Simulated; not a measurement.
# How long does r²SCAN take for MnRuN2?

The system is a crystal of composition MnRuN2. A run at the r²SCAN level (4 atoms, 12×12×8 k mesh) finished in 1.8 min, on 1 thread of an Intel Xeon at 2.7 GHz. Every run below took under five minutes.

Cell: 4 atoms, space group P-4m2, edges of 3.009, 3.009 and 4.679 Å, angles of 90°, 10.59 Å³ per atom. Single points with forces, stress and populations, run with an electronic-structure code. Settings: a 12×12×8 k mesh; spin-polarised. Each run used 1 thread of an Intel Xeon at 2.7 GHz.

| Method | Basis | Gap (eV) | Pressure (GPa) | Largest force (eV/Å) | Net moment (μB) | Wall time | Notes |
| --- | --- | --- | --- | --- | --- | --- | --- |
| PBE | PAW, 420 eV | none | 0.0 | 0.000 | 0.65 | 2.0 min | started from an earlier run; also bands on a path, DOS, Bader charges and fields on a grid |
| r²SCAN | PAW, 500 eV | none | −3.7 | 0.012 | 0.80 | 1.8 min |  |

No ratio is drawn from the two times, since the runs differ in settings.

The r²SCAN run was launched with `dft run input.yaml --threads 1 --pin off --max-ram 2560MiB --backend cpu --events-out ev --progress --plain --runs-dir out`.

Each time is the wall time of a single run on a host shared with other jobs, which makes it rough. The times of the program are those of a development build of December 2026. With spin, its times can include a search for a lower state. Some runs may not have reached the lowest state. Results belong to these settings; their convergence is not shown here.
